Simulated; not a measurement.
# C5H8InP at 3 levels of theory: results, times and hardware

C5H8InP has 15 atoms, and is taken here as neutral and with spin multiplicity 3, which need not be its ground state. A run at the PBE0-D4/def2-TZVP level (290 basis functions) finished in 21 s, on 4 threads of an Intel Xeon 6975P-C (Granite Rapids). Every run below took under a minute.

Neighbour distances include: In–P 2.80 Å, C–P 1.72 Å, C–C 1.39 to 1.40 Å, In–H 1.74 Å. Single points, computed with an electronic-structure code. Settings: def2-TZVP (290 functions); unrestricted; no search from other starts; core potential. Each one ran with 4 threads of an Intel Xeon 6975P-C (Granite Rapids).

| Method | Energy (hartree) | Wall time | Notes |
| --- | --- | --- | --- |
| PBE-D4 | −726.34393 | 4.6 s | started from an earlier run |
| r²SCAN-D4 | −726.68334 | 18 s | started from an earlier run |
| PBE0-D4 | −726.39129 | 21 s |  |

No ratio to PBE-D4 is drawn for r²SCAN-D4 or PBE0-D4, because of different settings or a start from an earlier run.

The PBE0-D4 run was launched with `dft run in.yaml --threads 4 --pin off --events-out ev --progress --plain --max-ram 8704MiB`.

Times are wall-clock times, each measured once on a shared host, where other jobs can slow it. The program was a development build of December 2026, and later builds may differ in speed. Results belong to these settings; their convergence is not shown here.
